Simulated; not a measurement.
# How long does CCSD(T) take for ZrHCl?

ZrHCl has 3 atoms, and is taken here as neutral and with spin multiplicity 5, which need not be its ground state. A run at the CCSD(T)/def2-QZVPP level (181 basis functions) finished in 84 s, on one NVIDIA H100 GPU and 2 threads of an AMD EPYC 7R13 (Zen 3).

Neighbour distances: Zr–Cl 2.38 Å, Zr–H 1.93 Å. Single points, run with an electronic-structure code. Settings: core potential.

| Method | Basis | Energy (hartree) | Correlation energy (hartree) | Wall time | Hardware | Notes |
| --- | --- | --- | --- | --- | --- | --- |
| BLYP | def2-QZVPP (181 functions) | −507.70230 | – | 12 s | 1 × NVIDIA H100 + 2 threads, AMD EPYC 7R13 (Zen 3) | unrestricted |
| PBE | def2-QZVPP (181 functions) | −507.55740 | – | 12 s | 1 × NVIDIA H100 + 2 threads, AMD EPYC 7R13 (Zen 3) | unrestricted |
| B97M-V | def2-QZVPP (181 functions) | −507.62272 | – | 43 s | 1 × NVIDIA H100 + 2 threads, AMD EPYC 7R13 (Zen 3) | unrestricted |
| r²SCAN | def2-QZVPP (181 functions) | −507.73438 | – | 19 s | 1 × NVIDIA H100 + 2 threads, AMD EPYC 7R13 (Zen 3) | unrestricted |
| HF | def2-QZVPP (181 functions) | −506.56258 | – | 34 s | 1 thread, AMD EPYC 7R13 (Zen 3) | unrestricted |
| B3LYP | def2-QZVPP (181 functions) | −507.76651 | – | 9.5 s | 1 × NVIDIA H100 + 2 threads, AMD EPYC 7R13 (Zen 3) | unrestricted |
| PBE0 | def2-QZVPP (181 functions) | −507.57255 | – | 11 s | 1 × NVIDIA H100 + 2 threads, AMD EPYC 7R13 (Zen 3) | unrestricted |
| ωB97M-V | def2-QZVPP (181 functions) | −507.61068 | – | 20 s | 1 × NVIDIA H100 + 2 threads, AMD EPYC 7R13 (Zen 3) | unrestricted |
| B2PLYP | def2-QZVPP (181 functions) | −507.44645 | – | 7.5 s | 1 × NVIDIA H100 + 2 threads, AMD EPYC 7R13 (Zen 3) | 9 frozen orbitals; unrestricted |
| MP2 | def2-SVP (54 functions) | −506.53977 | −0.16982 | 11 s | 1 thread, Arm Neoverse V2 | 9 frozen orbitals; restricted open-shell |
| RPA@PBE | def2-SVP (54 functions) | −506.68273 | −0.35067 | 22 s | 1 thread, Arm Neoverse V2 | 9 frozen orbitals; unrestricted |
| CCSD(T) | def2-QZVPP (181 functions) | −506.85970 | −0.29712 | 84 s | 1 × NVIDIA H100 + 2 threads, AMD EPYC 7R13 (Zen 3) | 9 frozen orbitals; unrestricted |
| CCSDT(Q) | def2-SVP (54 functions) | −506.56785 | −0.19401 | 2.6 min | 1 thread, Arm Neoverse V2 | 9 frozen orbitals; unrestricted |

No ratio to PBE/def2-QZVPP is drawn for the higher levels, because of different hardware or settings or searches for a lower state.

The CCSD(T)/def2-QZVPP run was launched with `dft run in.yaml --threads 2 --pin off --events-out ev --progress --plain --max-ram 24576MiB --backend cuda --devices 0, --max-vram 18GiB`.

Times are wall-clock times, each measured once on a host shared with other jobs, which makes it rough. Other jobs may have used the GPU too. The times of the program are those of a development build of December 2026. Unless noted, its times include a search for a lower state from other starts. Results belong to these settings; their convergence is not shown here.
